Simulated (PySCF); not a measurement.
# How long does TPSSh take for DyH2OF3?

DyH2OF3 has 7 atoms, and is taken here as neutral and with spin multiplicity 1. A run at the TPSSh level (99 basis functions) finished in 6.3 s in PySCF, on 2 threads of an Arm Neoverse V2, building on an earlier run.

Neighbour distances: Dy–F 2.03 to 2.04 Å, Dy–O 2.42 Å, O–H 0.97 Å. Single points with forces, computed with PySCF 2.14.0. Settings: Dy lcecp-1-SVP with ECP55, F def2-SVP, O def2-SVP, H def2-SVP (99 functions); density fitting; 9 f electrons in the core, outside the multiplicity; started from an earlier run. Each run used 2 threads of an Arm Neoverse V2.
- BP86: 4.9 s; energy −413.08934 hartree, HOMO–LUMO gap 5.77 eV, dipole 6.65 D
- PBE: 4.9 s; energy −412.68153 hartree, HOMO–LUMO gap 5.55 eV, dipole 6.63 D
- M06-L: 6.7 s; energy −412.99231 hartree, HOMO–LUMO gap 6.60 eV, dipole 6.71 D
- TPSSh: 6.3 s; energy −413.00987 hartree, HOMO–LUMO gap 6.95 eV, dipole 6.75 D

No ratio to PBE is drawn for M06-L or TPSSh, because of a start from an earlier run.

The TPSSh run was launched with `OMP_NUM_THREADS=2 python run.py`.

Each time is the wall time of a single run on a host shared with other jobs, which makes it rough. Results belong to these settings; their convergence is not shown here.
